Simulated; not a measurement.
Timings for CH3NSi2: HF and r²SCAN

CH3NSi2 (SMILES [Si-]#[N+]C=[SiH2]) has 7 atoms, and is taken here as neutral and with spin multiplicity 1. A run at the r²SCAN-D4/def2-SVP level (79 basis functions) needed 1.9 s, on 1 thread of an Intel Xeon at 2.7 GHz. Every run below took under ten seconds.

Neighbour distances include: Si–N 1.60 Å, Si–C 1.77 Å, C–N 1.34 Å, Si–H 1.45 Å. Single points, computed with an electronic-structure code. Each one ran with 1 thread of an Intel Xeon at 2.7 GHz.

Method     Basis                    Energy (hartree)  HOMO–LUMO gap (eV)  Wall time  Notes
r²SCAN-D4  def2-SVP (79 functions)  −673.21130        2.29                1.9 s      no search from other starts
HF         STO-3G (31 functions)    −663.94490        –                   0.20 s

No cost ratio is given, since the runs differ in settings.

The r²SCAN-D4/def2-SVP run was launched with:
    dft run input.yaml --threads 1 --pin off --max-ram 2610MiB --events-out events.jsonl --progress --plain --runs-dir runs

Times are wall-clock times, each measured once on a host shared with other jobs, which makes it rough. The program was a development build of December 2026, and later builds may differ in speed. Unless noted, its times include a search for a lower state from other starts. The results hold for the settings shown, and need not be converged.
